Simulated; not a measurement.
The cost of calculations on ZrBr3

The system is a crystal of composition ZrBr3. A relaxation of cell and atoms at the r²SCAN level (4 atoms, 4×4×4 k mesh) needed 29 s, on 1 thread of a virtual AMD Turin (Zen 5). Every run below took under a minute.

Starting cell: 4 atoms, space group Pm-3m, edges of 5.051 Å, angles of 90°, 32.21 Å³ per atom. Relaxations of cell and atoms, computed with an electronic-structure code. Settings: a 4×4×4 k mesh; no spin polarisation.

Method  Basis        Relaxed volume (Å³/atom)  Gap (eV)  Wall time  Hardware
PBE     PAW, 420 eV  24.16                     none      12 s       1 thread, Arm Neoverse V1
r²SCAN  PAW, 500 eV  23.97                     none      29 s       1 thread, virtual AMD Turin (Zen 5)

No cost ratio is given, since the runs differ in hardware and settings.

The r²SCAN run was launched with:
    dft run input.yaml --threads 1 --pin off --max-ram 3072MiB --backend cpu --events-out ev --progress --plain --runs-dir out

Times are wall-clock times, each measured once on a host shared with other jobs, which makes it rough. The program was a development build of December 2026, and later builds may differ in speed. The results hold for the settings shown, and need not be converged.
